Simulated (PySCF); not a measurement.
What ωB97X-D and PBE0 cost for C4H4OS2

C4H4OS2 has 11 atoms, and is taken here as neutral and with spin multiplicity 1. An NMR calculation at the PBE0/pcSseg-1 level (153 basis functions) needed 19 s in PySCF, on 1 thread of an Arm Neoverse V1.

Neighbour distances include: C–S 1.70 to 1.84 Å, C–O 1.39 Å, C–C 1.37 to 1.49 Å, O–H 1.18 Å. No bond of normal length joins C4H3OS2 and H, which come within 1.75 Å. TDDFT calculation with polarisability, computed with PySCF 2.14.0 (with in-house routines). Settings: def2-SVPD (189 functions); density fitting. ωB97X-D (5 singlets and 2 triplets) took 31 s on 1 thread of an Arm Neoverse V1. Result: lowest singlet excitation 3.13 eV, HOMO–LUMO gap 7.59 eV.

The geometry is the same as above. NMR calculation with field gradients, computed with PySCF 2.14.0 (with in-house routines). Settings: pcSseg-1 (153 functions); density fitting. PBE0 took 19 s on 1 thread of an Arm Neoverse V1. Result: mean C shielding 43.3 ppm, mean H shielding 23.98 ppm, HOMO–LUMO gap 4.08 eV.

Times are wall-clock times, each measured once on a shared host, where other jobs can slow it. Results belong to these settings; their convergence is not shown here.
